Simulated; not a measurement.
# EuOF: results and run times by method

The system is a crystal of composition EuOF. A run at the r²SCAN level (6 atoms, 7×7×7 k mesh) took 80 s, on 2 threads of an Intel Xeon at 2.7 GHz. Every run below took under five minutes.

Cell: 6 atoms, space group R-3m, edges of 6.806 Å, angles of 33.4°, 14.15 Å³ per atom. Single points with forces, stress and field gradients, computed with an electronic-structure code. Settings: a 7×7×7 k mesh; spin-polarised. Each run used 2 threads of an Intel Xeon at 2.7 GHz.

| Method | Basis | Gap (eV) | Pressure (GPa) | Largest force (eV/Å) | Net moment (μB) | Wall time | Notes |
| --- | --- | --- | --- | --- | --- | --- | --- |
| LDA+U | PAW, 420 eV | 1.46 | −8.0 | 0.039 | 12.00 | 81 s | U = 6 eV on Eu; also populations and fields on a grid |
| PBEsol | PAW with unfrozen cores, 360 eV | none | −2.7 | 0.261 | 12.00 | 96 s |  |
| r²SCAN | PAW, 500 eV | 0.28 | −0.8 | 0.353 | 12.00 | 80 s | also populations |

No ratio to LDA+U is drawn for r²SCAN, since the runs differ in settings.

The r²SCAN run was launched with `dft run input.yaml --threads 2 --pin off --max-ram 5120MiB --backend cpu --events-out ev --progress --plain --runs-dir out`.

Times are wall-clock times, each measured once on a host shared with other jobs, which makes it rough. The times of the program are those of a development build of December 2026. With spin, its times can include a search for a lower state. Gaps are read on the k mesh, which can miss the band edges. Results belong to these settings; their convergence is not shown here.
